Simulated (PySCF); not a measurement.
# C3H5AlF2 at 5 levels of theory: results, times and hardware

C3H5AlF2 has 11 atoms, and is taken here as neutral and with spin multiplicity 1. An NMR calculation at the B3LYP/pcSseg-2 level (293 basis functions) needed 35 s in PySCF, on 1 thread of an Arm Neoverse V2.

Neighbour distances include: Al–F 2.11 Å, Al–C 2.01 Å, C–F 1.33 to 1.39 Å, C–C 1.33 to 1.47 Å. NMR calculations, run with PySCF 2.14.0 (with in-house routines). Settings: pcSseg-2 (293 functions); density fitting. Hardware for each run: 1 thread of an Arm Neoverse V2.

| Method | Mean C shielding (ppm) | Mean H shielding (ppm) | HOMO–LUMO gap (eV) | Wall time |
| --- | --- | --- | --- | --- |
| KT2 | 72.5 | 27.03 | 4.99 | 44 s |
| PBE | 64.5 | 27.08 | 5.11 | 44 s |
| B3LYP | 63.5 | 27.45 | 6.80 | 35 s |
| PBE0 | 69.6 | 27.28 | 7.21 | 35 s |
| mPW1PW91 | 68.8 | 27.36 | 7.25 | 35 s |

With matching settings and hardware, PBE0 took about 0.78 times as long as PBE. A ratio under one can come from fewer iterations or a quieter host.

Each time is the wall time of a single run on a host shared with other jobs, which makes it rough. The results hold for the settings shown, and need not be converged.
